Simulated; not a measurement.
C3H9BSSi at 4 levels of theory: results, times and hardware

C3H9BSSi (SMILES CC=CBS[SiH3]) has 15 atoms, and is taken here as neutral and with spin multiplicity 1. A run at the CCSD(T)/def2-SVP level (137 basis functions) finished in 14 s, on 4 threads of an Arm Neoverse V2. Every run below took under a minute.

Neighbour distances include: Si–S 2.18 Å, B–S 1.81 Å, C–C 1.36 to 1.49 Å, B–C 1.54 Å. Single points, run with an electronic-structure code. Each run used 4 threads of an Arm Neoverse V2.

Method   Basis                       Energy (hartree)  Correlation energy (hartree)  HOMO–LUMO gap (eV)  Dipole (D)  Wall time  Notes
PBE0     def2-SVPD (203 functions)   −831.54382        –                             5.69                2.67        4.8 s      also forces
MP2      def2-TZVPP (334 functions)  −830.99864        −0.89902                      –                   –           7.2 s      14 frozen orbitals
CCSD(T)  def2-SVP (137 functions)    −830.53604        −0.83002                      –                   –           14 s       14 frozen orbitals

No ratio to PBE0/def2-SVPD is drawn for MP2/def2-TZVPP or CCSD(T)/def2-SVP, since the runs differ in settings.

Another geometry was used too. Neighbour distances include: Si–S 2.16 Å, B–S 1.77 Å, C–C 1.33 to 1.49 Å, B–C 1.54 Å. Single point, computed with an electronic-structure code. Settings: def2-SVP (137 functions); no search from other starts. r²SCAN-D4 took 1.7 s on 4 threads of an Arm Neoverse V2. Result: energy −831.82207 hartree.

The CCSD(T)/def2-SVP run was launched with:
    dft run input.yaml --threads 4 --pin off --max-ram 7830MiB --events-out events.jsonl --progress --plain --runs-dir runs

Times are wall-clock times, each measured once on a shared host, where other jobs can slow it. The program was a development build of December 2026, and later builds may differ in speed. Unless noted, its times include a search for a lower state from other starts. Results belong to these settings; their convergence is not shown here.
